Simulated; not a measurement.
# What LDA and CCSD(T) cost for CH3BClNOTe

CH3BClNOTe (SMILES OC1([TeH])NB1Cl) has 9 atoms, and is taken here as neutral and with spin multiplicity 1. A run at the CCSD(T)/def2-TZVPP level (258 basis functions) took 5.8 min, on 4 threads of an Arm Neoverse V2. Every run below took under ten minutes.

Neighbour distances include: C–Te 2.17 Å, B–Cl 1.72 Å, C–O 1.40 Å, C–N 1.43 Å. Single points, computed with an electronic-structure code. Settings: core potential. Each run used 4 threads of an Arm Neoverse V2.

| Method | Basis | Energy (hartree) | Correlation energy (hartree) | HOMO–LUMO gap (eV) | Dipole (D) | Wall time | Notes |
| --- | --- | --- | --- | --- | --- | --- | --- |
| LDA | def2-TZVPP (258 functions) | −919.59401 | – | 3.65 | – | 1.4 s |  |
| BLYP-D4 | def2-TZVPP (258 functions) | −922.97458 | – | 3.61 | – | 2.3 s |  |
| B97M-V | def2-TZVPP (258 functions) | −922.91397 | – | 4.09 | – | 9.0 s |  |
| r²SCAN-D4 | def2-TZVPP (258 functions) | −923.03546 | – | 4.11 | 0.85 | 5.5 s | also forces |
| CAM-B3LYP-D4 | def2-TZVPP (258 functions) | −922.99278 | – | 7.81 | – | 4.4 s |  |
| HSE06-D4 | def2-TZVPP (258 functions) | −922.69026 | – | 4.80 | – | 4.2 s |  |
| PBE0-D4 | def2-TZVPP (258 functions) | −922.70975 | – | 5.57 | – | 3.7 s |  |
| PBE-QIDH | def2-TZVPP (258 functions) | −922.42191 | – | – | – | 7.5 s | 13 frozen orbitals |
| MP2 | def2-QZVPP (470 functions) | −921.80474 | −1.58493 | – | – | 24 s | 13 frozen orbitals |
| RPA@PBE | def2-TZVPP (258 functions) | −922.11154 | −1.98390 | – | – | 6.5 s | 13 frozen orbitals |
| CCSD(T) | def2-TZVPP (258 functions) | −921.60622 | −1.40951 | – | – | 5.8 min | 13 frozen orbitals |

With matching settings and hardware, PBE-QIDH/def2-TZVPP took about 5.2 times as long as LDA/def2-TZVPP, RPA@PBE/def2-TZVPP about 4.5 times and CCSD(T)/def2-TZVPP about 240 times. No ratio to LDA/def2-TZVPP is drawn for r²SCAN-D4/def2-TZVPP or MP2/def2-QZVPP, since the runs differ in settings.

The CCSD(T)/def2-TZVPP run was launched with `dft run in.yaml --threads 4 --pin off --events-out ev --progress --plain --max-ram 10444MiB`.

Each time is the wall time of a single run on a host shared with other jobs, which makes it rough. The times of the program are those of a development build of December 2026. Unless noted, its times include a search for a lower state from other starts. Results belong to these settings; their convergence is not shown here.
